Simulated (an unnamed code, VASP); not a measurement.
What r²SCAN cost for Zn18O17

The system is a supercell of composition Zn18O17. A relaxation of the atoms at the r²SCAN level (35 atoms, 2×2×2 shifted k mesh) needed 85 s in the unnamed code, on 8 threads of an Intel Xeon at 2.7 GHz.

Starting cell: 35 atoms, edges of 7.653 Å, angles of 78.7°, 12.15 Å³ per atom. Relaxation of the atoms, computed with the unnamed code. Settings: plane waves to 500 eV with PAW; a 2×2×2 shifted k mesh; no spin polarisation. r²SCAN took 85 s on 8 threads of an Intel Xeon at 2.7 GHz. Result: gap 2.43 eV.

Another structure of this composition: 35 atoms, edges of 7.764 Å, angles of 78.6°, 12.68 Å³ per atom. Single point with forces, stress and fields on a grid, run with VASP 6.6.1. Settings: plane waves to 520 eV with PAW (O, Zn); a 2×2×2 shifted k mesh; no spin polarisation. PBE result: gap 1.14 eV, pressure 1.1 GPa, largest force 0.056 eV/Å.

The r²SCAN run was launched with:
    dft run input.yaml --threads 8 --pin off --max-ram 20480MiB --backend cpu --events-out ev --progress --plain --runs-dir out

Each time is the wall time of a single run on a host shared with other jobs, which makes it rough. The times of the unnamed code are those of a development build of December 2026. Gaps lie between the cell's highest filled and lowest empty level on the k mesh. The results hold for the settings shown, and need not be converged.
